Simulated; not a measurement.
How long does r²SCAN take for HfC5?

The system is a crystal of composition HfC5. A run at the r²SCAN level (12 atoms, 8×6×4 k mesh) finished in 2.2 min, on 1 thread of an Intel Xeon at 2.5 GHz (Skylake/Cascade Lake).

Cell: 12 atoms, space group Pmmm, edges of 4.325, 4.797 and 8.238 Å, angles of 90°, 14.24 Å³ per atom. Single points with forces and stress, run with an electronic-structure code. Settings: no spin polarisation. Each run used 1 thread of an Intel Xeon at 2.5 GHz (Skylake/Cascade Lake).

Method  Basis        k mesh  Gap (eV)  Pressure (GPa)  Largest force (eV/Å)  Wall time
PBE     PAW, 420 eV  6×4×4   none      0.1             0.049                 42 s
r²SCAN  PAW, 500 eV  8×6×4   none      −2.4            0.069                 2.2 min

No cost ratio is given, since the runs differ in settings.

The r²SCAN run was launched with:
    dft run input.yaml --threads 1 --pin off --max-ram 2560MiB --backend cpu --events-out ev --progress --plain --runs-dir out

Each time is the wall time of a single run on a shared host, where other jobs can slow it. The times of the program are those of a development build of December 2026. The results hold for the settings shown, and need not be converged.
